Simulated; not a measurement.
C2H4BN: results and run times by method

C2H4BN has 8 atoms, and is taken here as neutral and with spin multiplicity 1. A run at the CCSD(T)/def2-TZVPP level (180 basis functions) took 29 s, on 2 threads of an Intel Xeon Platinum 8175M (Skylake). Every run below took under a minute.

Neighbour distances: C–N 1.30 to 1.36 Å, B–C 1.49 Å, N–H 1.02 Å, C–H 1.08 to 1.09 Å. Single points, run with an electronic-structure code. Settings: def2-TZVPP (180 functions). Each one ran with 2 threads of an Intel Xeon Platinum 8175M (Skylake).

Method     Energy (hartree)  Correlation energy (hartree)  HOMO–LUMO gap (eV)  Wall time  Notes
PBE-D4     −157.90117        –                             –                   1.8 s
r²SCAN-D4  −158.00682        –                             –                   2.9 s
B3LYP-D4   −158.12380        –                             –                   2.3 s
PBE0-D4    −157.90853        –                             3.57                2.3 s
ωB97M-V    −158.03201        –                             –                   6.5 s
CCSD(T)    −157.75382        −0.67892                      –                   29 s       4 frozen orbitals

On like hardware and at like settings, r²SCAN-D4 took about 1.6 times as long as PBE-D4, ωB97M-V about 3.6 times and CCSD(T) about 16 times.

The CCSD(T) run was launched with:
    dft run in.yaml --threads 2 --pin off --events-out ev --progress --plain --max-ram 4352MiB

Each time is the wall time of a single run on a shared host, where other jobs can slow it. The program was a development build of December 2026, and later builds may differ in speed. Unless noted, its times include a search for a lower state from other starts. Results belong to these settings; their convergence is not shown here.
